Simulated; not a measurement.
# InP: results and run times by method

The system is a periodic cell of composition InP. A run at the HSE06 level (24 atoms, 1×1×1 shifted k mesh) needed 30 s, on one NVIDIA H100 GPU and 2 threads of an AMD EPYC 7R13 (Zen 3). Every run below took under a minute.

Cell: 24 atoms, space group F-43m, edges of 8.313, 8.313 and 12.469 Å, angles of 60°, 25.39 Å³ per atom. Single points with forces, populations and analysis of states, computed with an electronic-structure code. Settings: a 1×1×1 shifted k mesh; no spin polarisation; symmetry off.
- PBEsol (plane waves to 420 eV with PAW; also stress): 12 s on 2 threads of an AMD EPYC 7R13 (Zen 3); gap 1.74 eV, largest force 0.187 eV/Å
- r²SCAN (plane waves to 500 eV with PAW): 30 s on 2 threads of an AMD EPYC 7R13 (Zen 3); gap 2.20 eV, largest force 0.180 eV/Å
- HSE06 (plane waves to 420 eV with PAW): 30 s on one NVIDIA H100 GPU and 2 threads of an AMD EPYC 7R13 (Zen 3); largest force 0.165 eV/Å

No ratio to PBEsol is drawn for r²SCAN or HSE06, since the runs differ in hardware or settings. At one k point in this cell, the results of HSE06 may be off.

The HSE06 run was launched with `dft run in.yaml --threads 2 --pin off --max-ram 30400MiB --runs-dir r --events-out ev --progress --plain --backend cuda --devices 0, --max-vram 18GiB`.

Times are wall-clock times, each measured once on a host shared with other jobs, which makes it rough. Other jobs may have used the GPU too. The times of the program are those of a development build of December 2026. Gaps are read on the k mesh, which can miss the band edges. The 1×1×1 mesh is coarse, and a denser one would cost more. Results belong to these settings; their convergence is not shown here.
